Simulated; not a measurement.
# What PBE0 and PBE0-DH cost for C2HFO2

C2HFO2 has 6 atoms, and is taken here with a charge of −1 and with spin multiplicity 2. A run at the PBE0-DH/6-31G level (47 basis functions) took 3.3 s, on 2 threads of an Arm Neoverse V1.

Neighbour distances: C–F 1.30 Å, C–O 1.20 to 1.33 Å, C–C 1.50 Å, O–H 0.97 Å. Single points with forces, run with an electronic-structure code. Settings: 6-31G (47 functions). Each run used 2 threads of an Arm Neoverse V1.

| Method | Energy (hartree) | Wall time | Notes |
| --- | --- | --- | --- |
| PBE0 | −326.52525 | 1.3 s | restricted open-shell |
| PBE0-DH | −326.65061 | 3.3 s | 5 frozen orbitals; unrestricted; scalar-relativistic |

No cost ratio is given, since the runs differ in settings.

The PBE0-DH run was launched with `dft run in.yaml --threads 2 --pin off --events-out ev --progress --plain --max-ram 4352MiB`.

Times are wall-clock times, each measured once on a host shared with other jobs, which makes it rough. The times of the program are those of a development build of December 2026. Unless noted, its times include a search for a lower state from other starts. The results hold for the settings shown, and need not be converged.
